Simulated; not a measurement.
# CrN2H2Cl2 at 3 levels of theory: results, times and hardware

CrN2H2Cl2 has 7 atoms, and is taken here as neutral and with spin multiplicity 3, which need not be its ground state. A run at the PBE0-D4/def2-TZVP level (193 basis functions) finished in 14 s, on 4 threads of an Arm Neoverse V1.

Neighbour distances: Cr–Cl 2.15 Å, Cr–N 1.57 Å, N–H 1.02 Å. Single points, computed with an electronic-structure code. Settings: def2-TZVP (193 functions); unrestricted; no search from other starts. Hardware for each run: 4 threads of an Arm Neoverse V1.

| Method | Energy (hartree) | Wall time | Notes |
| --- | --- | --- | --- |
| PBE-D4 | −2074.95644 | 5.5 s | started from an earlier run |
| r²SCAN-D4 | −2075.51529 | 14 s | started from an earlier run |
| PBE0-D4 | −2074.97085 | 14 s |  |

No ratio to PBE-D4 is drawn for r²SCAN-D4 or PBE0-D4, because of different settings or a start from an earlier run.

The PBE0-D4 run was launched with `dft run in.yaml --threads 4 --pin off --events-out ev --progress --plain --max-ram 3916MiB`.

Times are wall-clock times, each measured once on a shared host, where other jobs can slow it. The times of the program are those of a development build of December 2026. Results belong to these settings; their convergence is not shown here.
